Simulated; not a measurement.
Timings for Li5Si: PBE, PBE0 and more

Li5Si has 6 atoms, and is taken here with a charge of +1 and with spin multiplicity 3, which need not be its ground state. A run at the PBE0-D4/def2-TZVP level (107 basis functions) finished in 1.3 s, on 4 threads of an Intel Xeon 6975P-C (Granite Rapids). Every run below took under ten seconds.

Neighbour distances: Li–Si 2.40 to 2.48 Å. Single points, computed with an electronic-structure code. Settings: def2-TZVP (107 functions); unrestricted; no search from other starts. Each run used 4 threads of an Intel Xeon 6975P-C (Granite Rapids).

Method     Energy (hartree)  Wall time  Notes
PBE-D4     −326.65552        0.85 s     started from an earlier run
r²SCAN-D4  −326.86423        1.6 s      started from an earlier run
PBE0-D4    −326.70109        1.3 s

No ratio to PBE-D4 is drawn for r²SCAN-D4 or PBE0-D4, because of different settings or a start from an earlier run.

The PBE0-D4 run was launched with:
    dft run in.yaml --threads 4 --pin off --events-out ev --progress --plain --max-ram 3916MiB

Each time is the wall time of a single run on a host shared with other jobs, which makes it rough. The times of the program are those of a development build of December 2026. The results hold for the settings shown, and need not be converged.
